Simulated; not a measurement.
# TlPF6 at 2 levels of theory: results, times and hardware

The system is a periodic cell of composition TlPF6. A run at the r²SCAN level (32 atoms, 3×3×3 k mesh) needed 53 s, on 1 thread of an Arm Neoverse V2.

Starting cell: 32 atoms, space group Pa-3, edges of 7.940 Å, angles of 90°, 15.64 Å³ per atom. Relaxation of the atoms, run with an electronic-structure code. Further output: populations and field gradients. Settings: plane waves to 420 eV with PAW; a 3×3×3 k mesh; no spin polarisation. PBE took 1.7 min on 1 thread of an Arm Neoverse V2. Result: gap 6.63 eV.

Cell: 32 atoms, space group Pa-3, edges of 7.940 Å, angles of 90°, 15.64 Å³ per atom. Single point with forces, stress, populations and field gradients, run with an electronic-structure code. Settings: plane waves to 500 eV with PAW; a 3×3×3 k mesh; no spin polarisation. r²SCAN took 53 s on 1 thread of an Arm Neoverse V2. Result: gap 7.12 eV, pressure −3.2 GPa, largest force 0.606 eV/Å.

The forces show that the atoms are well away from equilibrium.

The r²SCAN run was launched with `dft run input.yaml --threads 1 --pin off --max-ram 3072MiB --backend cpu --events-out ev --progress --plain --runs-dir out`.

Each time is the wall time of a single run on a shared host, where other jobs can slow it. The program was a development build of December 2026, and later builds may differ in speed. Gaps are read on the k mesh, which can miss the band edges. The results hold for the settings shown, and need not be converged.
